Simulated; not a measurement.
# Timings for C4H4BFS: r²SCAN, CCSD(T) and more

C4H4BFS (SMILES Bc1sccc1F) has 11 atoms, and is taken here as neutral and with spin multiplicity 1. A run at the CCSD(T)/def2-SVP level (122 basis functions) needed 38 s, on 2 threads of an Intel Xeon at 2.5 GHz (Skylake/Cascade Lake). Every run below took under a minute.

Neighbour distances include: C–S 1.72 to 1.75 Å, C–F 1.33 Å, C–C 1.38 to 1.41 Å, B–C 1.52 Å. Single points, computed with an electronic-structure code. Hardware for each run: 2 threads of an Intel Xeon at 2.5 GHz (Skylake/Cascade Lake).

| Method | Basis | Energy (hartree) | Correlation energy (hartree) | HOMO–LUMO gap (eV) | Dipole (D) | Wall time | Notes |
| --- | --- | --- | --- | --- | --- | --- | --- |
| PBE0 | def2-SVPD (182 functions) | −676.92280 | – | 5.23 | 2.67 | 16 s | also forces |
| MP2 | def2-TZVPP (284 functions) | −676.68765 | −1.14531 | – | – | 35 s | 11 frozen orbitals |
| CCSD(T) | def2-SVP (122 functions) | −676.07095 | −0.99185 | – | – | 38 s | 11 frozen orbitals |

No ratio to PBE0/def2-SVPD is drawn for MP2/def2-TZVPP or CCSD(T)/def2-SVP, since the runs differ in settings.

Another geometry was used too. Neighbour distances include: C–S 1.71 to 1.75 Å, C–F 1.34 Å, C–C 1.36 to 1.40 Å, B–C 1.52 Å. Single point, run with an electronic-structure code. Settings: def2-SVP (122 functions); no search from other starts. r²SCAN-D4 took 5.7 s on 2 threads of an Intel Xeon at 2.5 GHz (Skylake/Cascade Lake). Result: energy −677.17944 hartree, HOMO–LUMO gap 3.80 eV.

The CCSD(T)/def2-SVP run was launched with `dft run input.yaml --threads 2 --pin off --max-ram 5220MiB --events-out events.jsonl --progress --plain --runs-dir runs`.

Times are wall-clock times, each measured once on a shared host, where other jobs can slow it. The times of the program are those of a development build of December 2026. Unless noted, its times include a search for a lower state from other starts. Results belong to these settings; their convergence is not shown here.
